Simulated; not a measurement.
# GaAl6: results and run times by method

GaAl6 has 7 atoms, and is taken here with a charge of −1 and with spin multiplicity 3, which need not be its ground state. A run at the PBE0-D4/def2-TZVPD level (312 basis functions) needed 47 s, on 4 threads of an Arm Neoverse V1. Every run below took under a minute.

Neighbour distances: Ga–Al 2.53 to 2.86 Å, Al–Al 2.58 to 2.92 Å. Single points, run with an electronic-structure code. Settings: def2-TZVPD (312 functions); unrestricted; no search from other starts. Each one ran with 4 threads of an Arm Neoverse V1.

| Method | Energy (hartree) | Wall time | Notes |
| --- | --- | --- | --- |
| PBE-D4 | −3378.53573 | 22 s | started from an earlier run |
| HF | −3374.77823 | 41 s | started from an earlier run |
| PBE0-D4 | −3378.68012 | 47 s |  |

No ratio to PBE-D4 is drawn for PBE0-D4, since the runs differ in settings. The highest filled level lies above zero in at least one run, where the extra charge is then held only by the finite basis. ⟨S²⟩ of the unrestricted determinant reaches 3.02, against 2.00 for a pure spin state.

The PBE0-D4 run was launched with `dft run in.yaml --threads 4 --pin off --events-out ev --progress --plain --max-ram 4787MiB`.

Times are wall-clock times, each measured once on a host shared with other jobs, which makes it rough. The times of the program are those of a development build of December 2026. Results belong to these settings; their convergence is not shown here.
